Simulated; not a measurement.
# CHNaS at 2 levels of theory: results, times and hardware

CHNaS (SMILES [CH]1=[S+][Na-]1) has 4 atoms, and is taken here as neutral and with spin multiplicity 3, which need not be its ground state. A run at the CCSD(T)/def2-TZVPP level (119 basis functions) finished in 51 s, on 1 thread of an Arm Neoverse V2. Every run below took under a minute.

Neighbour distances: Na–S 2.82 Å, C–S 1.67 Å, Na–C 2.40 Å, C–H 1.11 Å. Single points, computed with an electronic-structure code. Settings: unrestricted. Hardware for each run: 1 thread of an Arm Neoverse V2.
- PBE0 (def2-TZVPD, 127 functions; also forces): 7.8 s; energy −598.85301 hartree, dipole 8.12 D
- CCSD(T) (def2-TZVPP, 119 functions; 7 frozen orbitals): 51 s; energy −598.32543 hartree, correlation energy −0.52374 hartree

No ratio is drawn from the two times, since the runs differ in settings.

The CCSD(T)/def2-TZVPP run was launched with `dft run input.yaml --threads 1 --pin off --max-ram 2610MiB --events-out events.jsonl --progress --plain --runs-dir runs`.

Each time is the wall time of a single run on a shared host, where other jobs can slow it. The times of the program are those of a development build of December 2026. Unless noted, its times include a search for a lower state from other starts. The results hold for the settings shown, and need not be converged.
